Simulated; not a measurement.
BP at 2 levels of theory: results, times and hardware

The system is a crystal of composition BP. A relaxation of cell and atoms at the r²SCAN+rVV10 level (8 atoms, 4×8×4 k mesh) needed 23 s, on 4 threads of an Arm Neoverse V2. Every run below took under a minute.

Starting cell: 8 atoms, space group Pnma, edges of 6.256, 3.215 and 5.362 Å, angles of 90°, 13.48 Å³ per atom. Relaxation of cell and atoms, run with an electronic-structure code. Further output: fields on a grid. Settings: plane waves to 500 eV with PAW; a 4×8×4 k mesh; no spin polarisation. r²SCAN+rVV10 took 23 s on 4 threads of an Arm Neoverse V2. Result: relaxed volume 13.52 Å³/atom, gap 0.77 eV.

Starting cell: 8 atoms, edges of 6.268, 3.207 and 5.363 Å, angles of 90.4°, 90.6° and 89.7°, 13.47 Å³ per atom. Relaxation of cell and atoms, run with an electronic-structure code. Further output: fields on a grid. Settings: plane waves to 420 eV with PAW; a 4×6×4 k mesh; no spin polarisation. PBEsol took 18 s on 4 threads of an Arm Neoverse V2. Result: relaxed volume 13.48 Å³/atom, gap 0.59 eV.

The r²SCAN+rVV10 run was launched with:
    dft run input.yaml --threads 4 --pin off --max-ram 4608MiB --backend cpu --events-out ev --progress --plain --runs-dir out

Each time is the wall time of a single run on a shared host, where other jobs can slow it. The times of the program are those of a development build of December 2026. Gaps are read on the k mesh, which can miss the band edges. Results belong to these settings; their convergence is not shown here.
